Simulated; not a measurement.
# CH4AlNO: results and run times by method

CH4AlNO (SMILES N=C[O][AlH2]) has 8 atoms, and is taken here as neutral and with spin multiplicity 1. A run at the CCSD(T)/def2-TZVPP level (191 basis functions) needed 52 s, on 2 threads of an Arm Neoverse V1. Every run below took under a minute.

Neighbour distances include: Al–O 1.71 Å, C–O 1.34 Å, C–N 1.26 Å, Al–H 1.57 to 1.58 Å. Single points, computed with an electronic-structure code. Each run used 2 threads of an Arm Neoverse V1.

| Method | Basis | Energy (hartree) | Correlation energy (hartree) | HOMO–LUMO gap (eV) | Dipole (D) | Wall time | Notes |
| --- | --- | --- | --- | --- | --- | --- | --- |
| LDA | def2-TZVPP (191 functions) | −410.60314 | – | 3.99 | – | 1.3 s |  |
| BLYP-D4 | def2-TZVPP (191 functions) | −412.99087 | – | 4.09 | – | 2.2 s |  |
| B97M-V | def2-TZVPP (191 functions) | −412.93115 | – | 4.73 | – | 9.0 s |  |
| r²SCAN-D4 | def2-TZVPP (191 functions) | −412.89747 | – | 4.79 | 2.38 | 5.5 s | also forces |
| HSE06-D4 | def2-TZVPP (191 functions) | −412.69425 | – | 5.66 | – | 3.2 s |  |
| LC-ωPBE | def2-TZVPP (191 functions) | −412.82154 | – | 11.30 | – | 2.6 s |  |
| PBE0-D4 | def2-TZVPP (191 functions) | −412.70905 | – | 6.44 | – | 2.8 s |  |
| PBE-QIDH | def2-TZVPP (191 functions) | −412.59160 | – | – | – | 5.5 s | 8 frozen orbitals |
| MP2 | def2-QZVPP (361 functions) | −412.27160 | −0.72255 | – | – | 16 s | 8 frozen orbitals |
| RPA@PBE | def2-TZVPP (191 functions) | −412.57723 | −1.09483 | – | – | 6.5 s | 8 frozen orbitals |
| CCSD(T) | def2-TZVPP (191 functions) | −412.25957 | −0.72606 | – | – | 52 s | 8 frozen orbitals |

With matching settings and hardware, PBE-QIDH/def2-TZVPP took about 4.4 times as long as LDA/def2-TZVPP, RPA@PBE/def2-TZVPP about 5.2 times and CCSD(T)/def2-TZVPP about 41 times. No ratio to LDA/def2-TZVPP is drawn for r²SCAN-D4/def2-TZVPP or MP2/def2-QZVPP, since the runs differ in settings.

The CCSD(T)/def2-TZVPP run was launched with `dft run in.yaml --threads 2 --pin off --events-out ev --progress --plain --max-ram 4352MiB`.

Times are wall-clock times, each measured once on a host shared with other jobs, which makes it rough. The program was a development build of December 2026, and later builds may differ in speed. Unless noted, its times include a search for a lower state from other starts. The results hold for the settings shown, and need not be converged.
